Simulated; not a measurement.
# What HF and r²SCAN cost for C2H2AlP

C2H2AlP (SMILES C1=[PH]2[Al+][C-]12) has 6 atoms, and is taken here as neutral and with spin multiplicity 1. A run at the r²SCAN-D4/def2-SVP level (74 basis functions) needed 2.3 s, on 1 thread of an Arm Neoverse V1. Every run below took under ten seconds.

Neighbour distances include: Al–P 2.55 Å, C–P 1.82 to 1.97 Å, Al–C 2.01 Å, C–C 1.31 Å. Single points, computed with an electronic-structure code. Hardware for each run: 1 thread of an Arm Neoverse V1.

| Method | Basis | Energy (hartree) | Wall time | Notes |
| --- | --- | --- | --- | --- |
| r²SCAN-D4 | def2-SVP (74 functions) | −660.75176 | 2.3 s | no search from other starts |
| HF | STO-3G (30 functions) | −651.74166 | 0.16 s |  |

No cost ratio is given, since the runs differ in settings.

The r²SCAN-D4/def2-SVP run was launched with `dft run input.yaml --threads 1 --pin off --max-ram 2610MiB --events-out events.jsonl --progress --plain --runs-dir runs`.

Times are wall-clock times, each measured once on a shared host, where other jobs can slow it. The program was a development build of December 2026, and later builds may differ in speed. Unless noted, its times include a search for a lower state from other starts. Results belong to these settings; their convergence is not shown here.
